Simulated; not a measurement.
CH2FNTe at 3 levels of theory: results, times and hardware

CH2FNTe (SMILES FC=[NH+][Te-]) has 6 atoms, and is taken here as neutral and with spin multiplicity 1. A run at the CCSD(T)/def2-TZVP level (155 basis functions) finished in 1.8 min, on 1 thread of an Arm Neoverse V1. Every run below took under five minutes.

Neighbour distances include: N–Te 2.01 Å, C–F 1.33 Å, C–N 1.29 Å, N–H 1.01 Å. Single points, computed with an electronic-structure code. Hardware for each run: 1 thread of an Arm Neoverse V1.

Method     Basis                    Energy (hartree)  Wall time  Notes
r²SCAN-D4  def2-SVP (78 functions)  −461.73572        2.4 s      no search from other starts; core potential
HF         STO-3G (44 functions)    −6737.40887       0.46 s

No ratio is drawn from the two times, since the runs differ in settings.

Another geometry was used too. Neighbour distances include: N–Te 2.14 Å, C–F 1.32 Å, C–N 1.28 Å, N–H 1.02 Å. Single point, run with an electronic-structure code. Settings: def2-TZVP (155 functions); core potential. CCSD(T) (7 frozen orbitals) took 1.8 min on 1 thread of an Arm Neoverse V1. Result: energy −461.04508 hartree, correlation energy −1.07772 hartree.

The CCSD(T)/def2-TZVP run was launched with:
    dft run input.yaml --threads 1 --pin off --max-ram 2610MiB --events-out events.jsonl --progress --plain --runs-dir runs

Times are wall-clock times, each measured once on a shared host, where other jobs can slow it. The times of the program are those of a development build of December 2026. Unless noted, its times include a search for a lower state from other starts. Results belong to these settings; their convergence is not shown here.
